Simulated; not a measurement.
What HF and r²SCAN cost for CH5B2Br

CH5B2Br has 9 atoms, and is taken here as neutral and with spin multiplicity 1. A run at the r²SCAN-D4/def2-SVP level (99 basis functions) took 1.8 s, on 2 threads of an Arm Neoverse V1. Every run below took under ten seconds.

Neighbour distances include: C–Br 2.00 Å, B–Br 2.12 Å, B–C 1.52 to 1.60 Å, C–H 1.08 Å. Single points, computed with an electronic-structure code. Hardware for each run: 2 threads of an Arm Neoverse V1.

Method     Basis                    Energy (hartree)  Wall time  Notes
r²SCAN-D4  def2-SVP (99 functions)  −2664.47102       1.8 s      no search from other starts
HF         STO-3G (38 functions)    −2633.70615       0.16 s

No ratio is drawn from the two times, since the runs differ in settings.

The r²SCAN-D4/def2-SVP run was launched with:
    dft run input.yaml --threads 2 --pin off --max-ram 4350MiB --events-out events.jsonl --progress --plain --runs-dir runs

Each time is the wall time of a single run on a shared host, where other jobs can slow it. The times of the program are those of a development build of December 2026. Unless noted, its times include a search for a lower state from other starts. Results belong to these settings; their convergence is not shown here.
